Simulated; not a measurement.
# AlBH4O2Cl2 at 2 levels of theory: results, times and hardware

AlBH4O2Cl2 has 10 atoms, and is taken here as neutral and with spin multiplicity 1. A geometry optimisation at the B3LYP/cc-pVDZ level (116 basis functions) took 1.9 min, on 4 threads of an Arm Neoverse V1. Every run below took under five minutes.

Neighbour distances at the start include: B–Cl 1.81 Å, Al–O 1.75 Å, B–O 1.35 to 1.38 Å, Cl–H 1.34 Å. No bond of normal length joins AlBH3O2Cl and HCl, which come within 2.21 Å. Geometry optimisation, computed with an electronic-structure code. Settings: cc-pVDZ (116 functions). B3LYP took 1.9 min on 4 threads of an Arm Neoverse V1. Result: energy −1340.80579 hartree, dipole 1.26 D.

Neighbour distances at the start include: B–Cl 1.80 Å, Al–O 1.71 Å, B–O 1.34 to 1.36 Å, Cl–H 1.32 Å. No bond of normal length joins AlBH3O2Cl and HCl, which come within 2.21 Å. Geometry optimisation, run with an electronic-structure code. Settings: 6-31G* (110 functions). HF took 55 s on 2 threads of an Intel Xeon 6975P-C (Granite Rapids). Result: energy −1337.81762 hartree, dipole 2.26 D.

The B3LYP/cc-pVDZ run was launched with `dft run input.yaml --threads 4 --pin off --max-ram 5120MiB --backend cpu --events-out ev --progress --plain --runs-dir out`.

Times are wall-clock times, each measured once on a shared host, where other jobs can slow it. The program was a development build of December 2026, and later builds may differ in speed. Unless noted, its times include a search for a lower state from other starts. Results belong to these settings; their convergence is not shown here.
